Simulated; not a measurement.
# Timings for Ga64N64: PBE and HSE06

The system is a supercell of composition Ga64N64. A run at the HSE06 level (128 atoms, 1×1×1 k mesh) finished in 5.9 min, on 16 threads of an Intel Xeon Platinum 8259CL (Cascade Lake). Every run below took under ten minutes.

Cell: 128 atoms, edges of 12.760, 12.760 and 10.378 Å, angles of 90°, 90° and 120°, 11.43 Å³ per atom. Single points with forces and field gradients, computed with an electronic-structure code. Settings: plane waves to 450 eV with PAW; a 1×1×1 k mesh; no spin polarisation. Each one ran with 16 threads of an Intel Xeon Platinum 8259CL (Cascade Lake).

| Method | Gap (eV) | Largest force (eV/Å) | Wall time |
| --- | --- | --- | --- |
| PBE | 1.89 | 0.001 | 15 s |
| HSE06 | 3.19 | 0.021 | 5.9 min |

With matching settings and hardware, HSE06 took about 24 times as long as PBE. From PBE to HSE06 the gap goes from 1.89 to 3.19 eV.

The HSE06 run was launched with `dft run input.yaml --threads 16 --pin off --max-ram 57344MiB --backend cpu --events-out ev --progress --plain --runs-dir out`.

Each time is the wall time of a single run on a host shared with other jobs, which makes it rough. The times of the program are those of a development build of December 2026. Gaps lie between the cell's highest filled and lowest empty level on the k mesh. Results belong to these settings; their convergence is not shown here.
